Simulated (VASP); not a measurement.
# How long does r²SCAN take for Li4H3F?

The system is a periodic cell of composition Li4H3F. A run at the r²SCAN level (64 atoms, 1×1×1 shifted k mesh) finished in 13 min in VASP, with 1 MPI rank on an Intel Xeon 6975P-C (Granite Rapids).

Cell: 64 atoms, space group P1, edges of 7.998 Å, angles of 90°, 7.99 Å³ per atom. Single points with forces and stress, run with VASP 6.6.1. Settings: plane waves to 520 eV with PAW (F, H, Li_sv); a 1×1×1 shifted k mesh; no spin polarisation; symmetry off. Hardware for each run: 1 MPI rank on an Intel Xeon 6975P-C (Granite Rapids).

| Method | Gap (eV) | Largest force (eV/Å) | Wall time | Notes |
| --- | --- | --- | --- | --- |
| PBEsol | 4.78 | 0.020 | 3.9 min | also fields on a grid |
| r²SCAN | 5.63 | 0.079 | 13 min |  |

No ratio is drawn from the two times, since the runs differ in settings. From PBEsol to r²SCAN the gap goes from 4.78 to 5.63 eV. The time of r²SCAN includes a first step with PBE, which took 3.8 min. A busy host probably lengthened the runs of PBEsol and r²SCAN.

Each step of the r²SCAN run was launched with `mpirun -np 1 vasp_std > vasp.out`.

Times are wall-clock times, each measured once on a host shared with other jobs, which makes it rough. Gaps are read on the k mesh, which can miss the band edges. The 1×1×1 mesh is coarse, and a denser one would cost more. Results belong to these settings; their convergence is not shown here.
